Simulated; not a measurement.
# Timings for KRu2P2: LDA, r²SCAN and more

The system is a crystal of composition KRu2P2. A relaxation of cell and atoms at the r²SCAN level (5 atoms, 12×12×12 k mesh) took 5.5 min, on 1 thread of an Intel Xeon at 2.7 GHz. Every run below took under ten minutes.

Starting cell: 5 atoms, space group I4/mmm, edges of 6.864 Å, angles of 145.9°, 145.9° and 49°, 20.22 Å³ per atom. Relaxations of cell and atoms, computed with an electronic-structure code. Settings: a 12×12×12 k mesh; no spin polarisation. Hardware for each run: 1 thread of an Intel Xeon at 2.7 GHz.
- LDA (plane waves to 420 eV with PAW): 2.7 min; relaxed volume 18.61 Å³/atom, no gap
- PBEsol (plane waves to 420 eV with PAW): 3.5 min; relaxed volume 19.51 Å³/atom, no gap
- r²SCAN (plane waves to 500 eV with PAW): 5.5 min; relaxed volume 20.20 Å³/atom, no gap

No ratio to LDA is drawn for r²SCAN, since the runs differ in settings.

The r²SCAN run was launched with `dft run input.yaml --threads 1 --pin off --max-ram 3072MiB --backend cpu --events-out ev --progress --plain --runs-dir out`.

Each time is the wall time of a single run on a shared host, where other jobs can slow it. The program was a development build of December 2026, and later builds may differ in speed. Results belong to these settings; their convergence is not shown here.
